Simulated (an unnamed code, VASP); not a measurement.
How long does r²SCAN take for LiPtBr3?

The system is a crystal of composition LiPtBr3. A relaxation of cell and atoms at the r²SCAN+rVV10 level (10 atoms, 6×6×6 k mesh) finished in 83 s in the unnamed code, on 4 threads of an Arm Neoverse V1.

Starting cell: 10 atoms, space group I4/mcm, edges of 7.106 Å, angles of 121°, 121° and 88.3°, 24.97 Å³ per atom. Relaxation of cell and atoms, run with the unnamed code. Settings: plane waves to 500 eV with PAW; a 6×6×6 k mesh; no spin polarisation. r²SCAN+rVV10 took 83 s on 4 threads of an Arm Neoverse V1. Result: relaxed volume 25.39 Å³/atom, no gap.

The cell is the same as at the start above. Single point with forces and stress, computed with VASP 6.6.1. Settings: plane waves to 520 eV with PAW (Br, Li_sv, Pt); a 4×4×4 k mesh; no spin polarisation; PBEsol with 1 MPI rank on an AMD EPYC (Zen 5). Result: no gap.

The r²SCAN+rVV10 run was launched with:
    dft run input.yaml --threads 4 --pin off --max-ram 4608MiB --backend cpu --events-out ev --progress --plain --runs-dir out

Each time is the wall time of a single run on a shared host, where other jobs can slow it. The times of the unnamed code are those of a development build of December 2026. The results hold for the settings shown, and need not be converged.
